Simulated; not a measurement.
# How long does r²SCAN take for Mg2Si3N?

The system is a crystal of composition Mg2Si3N. A run at the r²SCAN level (6 atoms, 8×10×4 k mesh) finished in 70 s, on 1 thread of an Arm Neoverse V2.

Cell: 6 atoms, space group Pm, edges of 3.750, 3.658 and 7.435 Å, angles of 90°, 88.2° and 90°, 16.99 Å³ per atom. Single points with forces and stress, computed with an electronic-structure code. Settings: an 8×10×4 k mesh; no spin polarisation. Each run used 1 thread of an Arm Neoverse V2.

| Method | Basis | Gap (eV) | Pressure (GPa) | Largest force (eV/Å) | Wall time | Notes |
| --- | --- | --- | --- | --- | --- | --- |
| PBE | PAW, 420 eV | none | 0.0 | 0.009 | 3.0 min | also bands on a path, DOS, Bader charges and populations |
| r²SCAN | PAW, 500 eV | none | −1.5 | 0.243 | 70 s |  |

No cost ratio is given, since the runs differ in settings.

The r²SCAN run was launched with `dft run input.yaml --threads 1 --pin off --max-ram 2560MiB --backend cpu --events-out ev --progress --plain --runs-dir out`.

Times are wall-clock times, each measured once on a shared host, where other jobs can slow it. The times of the program are those of a development build of December 2026. Results belong to these settings; their convergence is not shown here.
